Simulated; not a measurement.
# Timings for C6H3Li3: HF and r²SCAN

C6H3Li3 has 12 atoms, and is taken here as neutral and with spin multiplicity 1. A run at the r²SCAN-D4/def2-SVP level (126 basis functions) finished in 1.8 s, on 2 threads of an Intel Xeon Platinum 8488C (Sapphire Rapids).

Neighbour distances include: C–C 1.21 to 1.37 Å, Li–C 1.99 to 2.29 Å, Li–Li 2.57 Å, C–H 1.05 to 1.06 Å. Single points, run with an electronic-structure code. Each one ran with 2 threads of an Intel Xeon Platinum 8488C (Sapphire Rapids).

| Method | Basis | Energy (hartree) | Wall time | Notes |
| --- | --- | --- | --- | --- |
| r²SCAN-D4 | def2-SVP (126 functions) | −252.48730 | 1.8 s | no search from other starts |
| HF | STO-3G (48 functions) | −247.99399 | 0.26 s |  |

No cost ratio is given, since the runs differ in settings.

The r²SCAN-D4/def2-SVP run was launched with `dft run input.yaml --threads 2 --pin off --max-ram 4350MiB --events-out events.jsonl --progress --plain --runs-dir runs`.

Each time is the wall time of a single run on a host shared with other jobs, which makes it rough. The times of the program are those of a development build of December 2026. Unless noted, its times include a search for a lower state from other starts. Results belong to these settings; their convergence is not shown here.
